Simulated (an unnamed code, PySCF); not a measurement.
# CH4BrFGe: results and run times by method

CH4BrFGe (SMILES [CH3][GeH]([F])[Br]) has 8 atoms, and is taken here as neutral and with spin multiplicity 1. A run at the CCSD(T)/def2-TZVPP level (214 basis functions) needed 2.4 min in the unnamed code, on 4 threads of an Arm Neoverse V2.

Neighbour distances include: Ge–Br 2.30 Å, Ge–F 1.74 Å, Ge–C 1.93 Å, Ge–H 1.53 Å. Single points, computed with the unnamed code. Hardware for each run: 4 threads of an Arm Neoverse V2.

| Method | Basis | Energy (hartree) | Correlation energy (hartree) | HOMO–LUMO gap (eV) | Dipole (D) | Wall time | Notes |
| --- | --- | --- | --- | --- | --- | --- | --- |
| BLYP-D4 | def2-TZVPP (214 functions) | −4791.72833 | – | 5.78 | – | 1.6 s |  |
| revPBE-D4 | def2-TZVPP (214 functions) | −4791.25513 | – | 5.96 | – | 1.6 s |  |
| B97M-V | def2-TZVPP (214 functions) | −4790.78690 | – | 6.68 | – | 6.5 s |  |
| r²SCAN-D4 | def2-TZVPP (214 functions) | −4791.58427 | – | 6.55 | 2.84 | 3.9 s | also forces |
| BHLYP-D4 | def2-TZVPP (214 functions) | −4791.58944 | – | 10.27 | – | 2.9 s |  |
| HSE06-D4 | def2-TZVPP (214 functions) | −4790.96937 | – | 7.39 | – | 3.1 s |  |
| PBE0-D4 | def2-TZVPP (214 functions) | −4790.97124 | – | 8.16 | – | 2.8 s |  |
| B2PLYP | def2-TZVPP (214 functions) | −4790.82927 | – | – | – | 4.4 s | 20 frozen orbitals |
| MP2 | def2-QZVPP (412 functions) | −4789.25187 | −1.57288 | – | – | 17 s | 20 frozen orbitals |
| RPA@PBE | def2-TZVPP (214 functions) | −4788.98540 | −1.47250 | – | – | 3.4 s | 20 frozen orbitals |
| CCSD(T) | def2-TZVPP (214 functions) | −4788.58898 | −1.00817 | – | – | 2.4 min | 20 frozen orbitals |

At the same numerical settings on the same kind of machine, B2PLYP/def2-TZVPP took about 2.7 times as long as BLYP-D4/def2-TZVPP, RPA@PBE/def2-TZVPP about 2.1 times and CCSD(T)/def2-TZVPP about 89 times. No ratio to BLYP-D4/def2-TZVPP is drawn for r²SCAN-D4/def2-TZVPP or MP2/def2-QZVPP, since the runs differ in settings.

Neighbour distances include: Ge–Br 2.30 Å, Ge–F 1.74 Å, Ge–C 1.93 Å, Ge–H 1.53 Å. Single points with forces, computed with PySCF 2.14.0. Hardware for each run: 1 thread of an Intel Xeon at 2.7 GHz.

| Method | Basis | Energy (hartree) | HOMO–LUMO gap (eV) | Dipole (D) |
| --- | --- | --- | --- | --- |
| SVWN5 | pcseg-2 (202 functions) | −4784.07231 | 5.73 | 2.90 |
| TPSS | pcseg-2 (202 functions) | −4791.64821 | 6.14 | 2.83 |
| B3LYP | 6-31G* (100 functions) | −4791.07568 | 7.64 | 3.00 |

The CCSD(T)/def2-TZVPP run was launched with `dft run in.yaml --threads 4 --pin off --events-out ev --progress --plain --max-ram 10444MiB`.

Times are wall-clock times, each measured once on a shared host, where other jobs can slow it. The unnamed code was a development build of December 2026, and later builds may differ in speed. Unless noted, its times include a search for a lower state from other starts. The results hold for the settings shown, and need not be converged.
